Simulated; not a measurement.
# How long does CCSD(T) take for CH3Al2O?

CH3Al2O has 7 atoms, and is taken here with a charge of −1 and with spin multiplicity 1. A run at the CCSD(T)/def2-TZVPPD level (224 basis functions) finished in 73 s, on 2 threads of an Arm Neoverse V2.

Neighbour distances include: Al–Al 2.37 Å, Al–O 1.75 Å, Al–C 1.88 to 1.89 Å, Al–H 1.63 Å. Single points, computed with an electronic-structure code. Settings: def2-TZVPPD (224 functions). Each run used 2 threads of an Arm Neoverse V2.
- PBE-D4: 3.6 s; energy −599.69627 hartree
- r²SCAN-D4: 6.5 s; energy −599.98086 hartree
- B3LYP-D4: 4.3 s; energy −600.14669 hartree
- PBE0-D4: 4.1 s; energy −599.73697 hartree, HOMO–LUMO gap 3.77 eV
- ωB97M-V: 14 s; energy −600.01475 hartree
- CCSD(T) (12 frozen orbitals): 73 s; energy −599.00679 hartree, correlation energy −0.63534 hartree

On like hardware and at like settings, r²SCAN-D4 took about 1.8 times as long as PBE-D4, ωB97M-V about 3.7 times and CCSD(T) about 20 times.

The CCSD(T) run was launched with `dft run in.yaml --threads 2 --pin off --events-out ev --progress --plain --max-ram 4352MiB`.

Each time is the wall time of a single run on a host shared with other jobs, which makes it rough. The program was a development build of December 2026, and later builds may differ in speed. Unless noted, its times include a search for a lower state from other starts. The results hold for the settings shown, and need not be converged.
